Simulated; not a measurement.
# Rb2WCl6 at 3 levels of theory: results, times and hardware

The system is a crystal of composition Rb2WCl6. A run at the HSE06 level (9 atoms, 4×4×4 k mesh) finished in 83 s, on one NVIDIA H100 GPU and 2 threads of an AMD EPYC 7R13 (Zen 3).

Cell: 9 atoms, space group Fm-3m, edges of 7.044 Å, angles of 60°, 27.46 Å³ per atom. Single points with forces, stress and bands on a path, computed with an electronic-structure code. Settings: a 4×4×4 k mesh; no spin polarisation.

| Method | Basis | Gap (eV) | Pressure (GPa) | Largest force (eV/Å) | Wall time | Hardware |
| --- | --- | --- | --- | --- | --- | --- |
| PBE | PAW, 420 eV | none | 1.3 | 0.102 | 3.7 s | 2 threads, Arm Neoverse V2 |
| r²SCAN | PAW, 500 eV | none | 0.0 | 0.002 | 7.7 s | 2 threads, AMD EPYC 7R13 (Zen 3) |
| HSE06 | PAW, 420 eV | none | 0.0 | 0.194 | 83 s | 1 × NVIDIA H100 + 2 threads, AMD EPYC 7R13 (Zen 3) |

No ratio to PBE is drawn for r²SCAN or HSE06, since the runs differ in hardware or settings.

Starting cell: 9 atoms, space group Fm-3m, edges of 7.216 Å, angles of 60°, 29.53 Å³ per atom. Relaxation of cell and atoms, run with an electronic-structure code. Settings: plane waves to 500 eV with PAW; a 4×4×4 k mesh; no spin polarisation. r²SCAN took 33 s on 2 threads of an AMD EPYC 7R13 (Zen 3). Result: relaxed volume 27.46 Å³/atom, no gap.

The r²SCAN (relaxation) run was launched with `dft run input.yaml --threads 2 --pin off --max-ram 20275MiB --backend cpu --events-out ev --progress --plain --runs-dir out`.

Each time is the wall time of a single run on a shared host, where other jobs can slow it. Other jobs may have used the GPU too. The times of the program are those of a development build of December 2026. The results hold for the settings shown, and need not be converged.
